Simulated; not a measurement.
# What r²SCAN and CCSD(T) cost for C2H12Si4

C2H12Si4 (SMILES C1[SiH2]C[SiH2][SiH2][SiH2]1) has 18 atoms, and is taken here as neutral and with spin multiplicity 1. A run at the CCSD(T)/def2-SVP level (160 basis functions) took 25 s, on 4 threads of an Arm Neoverse V1.

Neighbour distances: Si–Si 2.37 Å, Si–C 1.90 Å, Si–H 1.50 Å, C–H 1.10 Å. Single points, computed with an electronic-structure code. Hardware for each run: 4 threads of an Arm Neoverse V1.

| Method | Basis | Energy (hartree) | Correlation energy (hartree) | HOMO–LUMO gap (eV) | Dipole (D) | Wall time | Notes |
| --- | --- | --- | --- | --- | --- | --- | --- |
| PBE0 | def2-SVPD (232 functions) | −1240.42665 | – | 7.18 | 0.49 | 9.3 s | also forces |
| MP2 | def2-TZVPP (398 functions) | −1239.39558 | −0.84552 | – | – | 13 s | 22 frozen orbitals |
| CCSD(T) | def2-SVP (160 functions) | −1238.85867 | −0.80356 | – | – | 25 s | 22 frozen orbitals |

No ratio to PBE0/def2-SVPD is drawn for MP2/def2-TZVPP or CCSD(T)/def2-SVP, since the runs differ in settings.

Another geometry was used too. Neighbour distances: Si–Si 2.32 Å, Si–C 1.90 to 1.91 Å, Si–H 1.47 Å, C–H 1.09 Å. Single point, run with an electronic-structure code. Settings: def2-SVP (160 functions); no search from other starts. r²SCAN-D4 took 3.0 s on 4 threads of an Arm Neoverse V1. Result: energy −1240.84796 hartree.

The CCSD(T)/def2-SVP run was launched with `dft run input.yaml --threads 4 --pin off --max-ram 7830MiB --events-out events.jsonl --progress --plain --runs-dir runs`.

Times are wall-clock times, each measured once on a shared host, where other jobs can slow it. The times of the program are those of a development build of December 2026. Unless noted, its times include a search for a lower state from other starts. The results hold for the settings shown, and need not be converged.
